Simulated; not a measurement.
# OsCu4 at 3 levels of theory: results, times and hardware

OsCu4 has 5 atoms, and is taken here with a charge of −1 and with spin multiplicity 2. A run at the PBE0-D4/def2-TZVPD level (235 basis functions) took 69 s, on 4 threads of an Arm Neoverse V2. Every run below took under five minutes.

Neighbour distances: Os–Cu 2.39 to 2.45 Å, Cu–Cu 2.39 to 2.46 Å. Single points, run with an electronic-structure code. Settings: def2-TZVPD (235 functions); unrestricted; no search from other starts; core potential. Each one ran with 4 threads of an Arm Neoverse V2.

| Method | Energy (hartree) | Wall time | Notes |
| --- | --- | --- | --- |
| PBE-D4 | −6651.97258 | 39 s | started from an earlier run |
| r²SCAN-D4 | −6652.85430 | 1.8 min | started from an earlier run |
| PBE0-D4 | −6651.84435 | 69 s |  |

No ratio to PBE-D4 is drawn for r²SCAN-D4 or PBE0-D4, because of different settings or a start from an earlier run. The highest filled level lies above zero in at least one run, where the extra charge is then held only by the finite basis. ⟨S²⟩ of the unrestricted determinant reaches 1.84, against 0.75 for a pure spin state.

The PBE0-D4 run was launched with `dft run in.yaml --threads 4 --pin off --events-out ev --progress --plain --max-ram 8704MiB`.

Each time is the wall time of a single run on a host shared with other jobs, which makes it rough. The program was a development build of December 2026, and later builds may differ in speed. The results hold for the settings shown, and need not be converged.
